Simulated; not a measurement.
# Timings for C5H3NSe2: r²SCAN, CCSD(T) and more

C5H3NSe2 (SMILES N#CC=C1[Se]C=C[Se]1) has 11 atoms, and is taken here as neutral and with spin multiplicity 1. A run at the CCSD(T)/def2-SVP level (163 basis functions) finished in 80 s, on 4 threads of an Arm Neoverse V1. Every run below took under five minutes.

Neighbour distances: C–Se 1.89 to 1.91 Å, C–N 1.18 Å, C–C 1.35 to 1.42 Å, C–H 1.10 Å. Single points, computed with an electronic-structure code. Hardware for each run: 4 threads of an Arm Neoverse V1.

| Method | Basis | Energy (hartree) | Correlation energy (hartree) | Wall time | Notes |
| --- | --- | --- | --- | --- | --- |
| MP2 | def2-TZVPP (324 functions) | −5046.75494 | −1.51409 | 17 s | 24 frozen orbitals |
| CCSD(T) | def2-SVP (163 functions) | −5045.71021 | −1.34599 | 80 s | 24 frozen orbitals |

No cost ratio is given, since the runs differ in settings.

Another geometry was used too. Neighbour distances: C–Se 1.88 to 1.90 Å, C–N 1.15 Å, C–C 1.33 to 1.40 Å, C–H 1.08 Å. Single point, computed with an electronic-structure code. Settings: def2-SVP (163 functions); no search from other starts. r²SCAN-D4 took 2.6 s on 4 threads of an Arm Neoverse V1. Result: energy −5049.21901 hartree.

The CCSD(T)/def2-SVP run was launched with `dft run input.yaml --threads 4 --pin off --max-ram 7830MiB --events-out events.jsonl --progress --plain --runs-dir runs`.

Times are wall-clock times, each measured once on a shared host, where other jobs can slow it. The program was a development build of December 2026, and later builds may differ in speed. Unless noted, its times include a search for a lower state from other starts. Results belong to these settings; their convergence is not shown here.
